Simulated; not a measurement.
# What PBE and MP2 cost for C10H6CrF12O6

C10H6CrF12O6 has 35 atoms, and is taken here as neutral and with spin multiplicity 1. A run at the MP2/def2-SVP level (453 basis functions) needed 22 s, on one NVIDIA H100 GPU and 2 threads of an AMD EPYC 7R13 (Zen 3), building on an earlier run. Every run below took under a minute.

Neighbour distances include: Cr–O 1.80 to 2.09 Å, C–F 1.35 to 1.36 Å, C–O 1.29 to 1.30 Å, C–C 1.40 to 1.53 Å. Single points, computed with an electronic-structure code. Settings: no search from other starts; started from an earlier run. Each one ran with one NVIDIA H100 GPU and 2 threads of an AMD EPYC 7R13 (Zen 3).

| Method | Basis | Energy (hartree) | Correlation energy (hartree) | HOMO–LUMO gap (eV) | Wall time | Notes |
| --- | --- | --- | --- | --- | --- | --- |
| LDA | def2-TZVP (949 functions) | −3063.28517 | – | – | 8.6 s | density fitting |
| PBE-D4 | def2-TZVP (949 functions) | −3077.42916 | – | – | 7.5 s | density fitting |
| B97M-V | def2-TZVP (949 functions) | −3078.83179 | – | 0.41 | 15 s | density fitting |
| r²SCAN-D4 | def2-TZVP (949 functions) | −3078.73097 | – | 0.08 | 9.5 s | density fitting |
| HF | def2-TZVP (949 functions) | −3068.78044 | – | 9.71 | 8.5 s | density fitting |
| PBE0-D4 | def2-TZVP (949 functions) | −3077.36182 | – | 2.46 | 16 s | density fitting |
| MP2 | def2-SVP (453 functions) | −3071.09220 | −4.91053 | – | 22 s | 33 frozen orbitals |

No ratio to PBE-D4/def2-TZVP is drawn for the higher levels, because of different settings or a start from an earlier run.

The MP2/def2-SVP run was launched with `dft run in.yaml --threads 2 --pin off --events-out ev --progress --plain --max-ram 32768MiB --backend cuda --devices 0, --max-vram 18GiB`.

Times are wall-clock times, each measured once on a host shared with other jobs, which makes it rough. Other jobs may have used the GPU too. The program was a development build of December 2026, and later builds may differ in speed. Results belong to these settings; their convergence is not shown here.
